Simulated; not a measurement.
TiCdO3 at 2 levels of theory: results, times and hardware

The system is a crystal of composition TiCdO3. A relaxation of cell and atoms at the r²SCAN level (5 atoms, 6×6×6 k mesh) took 1.8 min, on 2 threads of an Arm Neoverse V1. Every run below took under five minutes.

Starting cell: 5 atoms, space group P4mm, edges of 3.646, 3.646 and 3.773 Å, angles of 90°, 10.03 Å³ per atom. Relaxation of cell and atoms, computed with an electronic-structure code. Settings: plane waves to 500 eV with PAW; a 6×6×6 k mesh; no spin polarisation. r²SCAN took 1.8 min on 2 threads of an Arm Neoverse V1. Result: relaxed volume 12.01 Å³/atom, gap 1.00 eV.

Starting cell: 5 atoms, space group P4mm, edges of 3.767, 3.767 and 4.577 Å, angles of 90°, 12.99 Å³ per atom. Relaxation of cell and atoms, run with an electronic-structure code. Settings: plane waves to 420 eV with PAW; a 10×10×8 k mesh; no spin polarisation. PBE took 83 s on 2 threads of an Intel Xeon Platinum 8259CL (Cascade Lake). Result: relaxed volume 13.10 Å³/atom, gap 0.51 eV.

The r²SCAN run was launched with:
    dft run input.yaml --threads 2 --pin off --max-ram 5120MiB --backend cpu --events-out ev --progress --plain --runs-dir out

Times are wall-clock times, each measured once on a host shared with other jobs, which makes it rough. The program was a development build of December 2026, and later builds may differ in speed. Gaps are read on the k mesh, which can miss the band edges. The results hold for the settings shown, and need not be converged.
